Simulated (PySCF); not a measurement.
# What BLYP and TPSS cost for TmHO2

TmHO2 has 4 atoms, and is taken here with a charge of −1 and with spin multiplicity 1. A run at the TPSS level (64 basis functions) took 8.1 s in PySCF, on 2 threads of an Intel Xeon Platinum 8259CL (Cascade Lake), building on an earlier run. Every run below took under ten seconds.

Neighbour distances: Tm–O 2.05 to 2.22 Å, O–H 0.96 Å. Single points with forces, computed with PySCF 2.14.0. Settings: Tm lcecp-0-SVP with ECP59, O def2-SVP, H def2-SVP (64 functions); density fitting; 13 f electrons in the core, outside the multiplicity; started from an earlier run. Each one ran with 2 threads of an Intel Xeon Platinum 8259CL (Cascade Lake).

| Method | Energy (hartree) | HOMO–LUMO gap (eV) | Wall time |
| --- | --- | --- | --- |
| BLYP | −183.38835 | 0.60 | 6.4 s |
| TPSS | −183.44090 | 0.74 | 8.1 s |

No ratio is drawn from the two times, because of a start from an earlier run. The highest filled level lies above zero in at least one run, where the extra charge is then held only by the finite basis.

The TPSS run was launched with `OMP_NUM_THREADS=2 python run.py`.

Each time is the wall time of a single run on a host shared with other jobs, which makes it rough. The results hold for the settings shown, and need not be converged.
